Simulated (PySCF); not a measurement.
Timings for C6H8: BLYP and PBE0

C6H8 (SMILES C=C=C=C(C)C) has 14 atoms, and is taken here as neutral and with spin multiplicity 1. An NMR calculation at the PBE0/pcSseg-1 level (142 basis functions) finished in 12 s in PySCF, on 1 thread of an Arm Neoverse V2. Every run below took under a minute.

Neighbour distances: C–C 1.26 to 1.50 Å, C–H 1.08 to 1.09 Å. NMR calculations with field gradients, run with PySCF 2.14.0 (with in-house routines). Settings: density fitting. Hardware for each run: 1 thread of an Arm Neoverse V2.

Method  Basis                     Mean C shielding (ppm)  Mean H shielding (ppm)  HOMO–LUMO gap (eV)  Wall time  Notes
BLYP    6-311G** (156 functions)  79.9                    29.40                   3.52                20 s       also a triplet excitation
PBE0    pcSseg-1 (142 functions)  82.0                    28.86                   5.31                12 s

No ratio is drawn from the two times, since the runs differ in settings.

Each time is the wall time of a single run on a host shared with other jobs, which makes it rough. The results hold for the settings shown, and need not be converged.
